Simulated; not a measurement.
# Timings for C5H6OS2: r²SCAN, CCSD(T) and more

C5H6OS2 (SMILES CC(=S)CSC=C=O) has 14 atoms, and is taken here as neutral and with spin multiplicity 1. A run at the CCSD(T)/def2-SVP level (150 basis functions) needed 64 s, on 2 threads of an Intel Xeon at 2.7 GHz.

Neighbour distances: C–S 1.64 to 1.87 Å, C–O 1.16 Å, C–C 1.33 to 1.50 Å, C–H 1.10 to 1.11 Å. Single points, run with an electronic-structure code. Hardware for each run: 2 threads of an Intel Xeon at 2.7 GHz.
- PBE0 (def2-SVPD, 225 functions; also forces): 15 s; energy −1064.68662 hartree, HOMO–LUMO gap 4.08 eV, dipole 2.32 D
- MP2 (def2-TZVPP, 354 functions; 16 frozen orbitals): 27 s; energy −1064.20736 hartree, correlation energy −1.38297 hartree
- CCSD(T) (def2-SVP, 150 functions; 16 frozen orbitals): 64 s; energy −1063.45422 hartree, correlation energy −1.21512 hartree

No ratio to PBE0/def2-SVPD is drawn for MP2/def2-TZVPP or CCSD(T)/def2-SVP, since the runs differ in settings.

Another geometry was used too. Neighbour distances: C–S 1.63 to 1.86 Å, C–O 1.16 Å, C–C 1.30 to 1.49 Å, C–H 1.07 to 1.09 Å. Single point, computed with an electronic-structure code. Settings: def2-SVP (150 functions); no search from other starts. r²SCAN-D4 took 3.3 s on 2 threads of an Intel Xeon at 2.7 GHz. Result: energy −1065.04748 hartree, HOMO–LUMO gap 2.36 eV.

The CCSD(T)/def2-SVP run was launched with `dft run input.yaml --threads 2 --pin off --max-ram 5220MiB --events-out events.jsonl --progress --plain --runs-dir runs`.

Each time is the wall time of a single run on a host shared with other jobs, which makes it rough. The program was a development build of December 2026, and later builds may differ in speed. Unless noted, its times include a search for a lower state from other starts. Results belong to these settings; their convergence is not shown here.
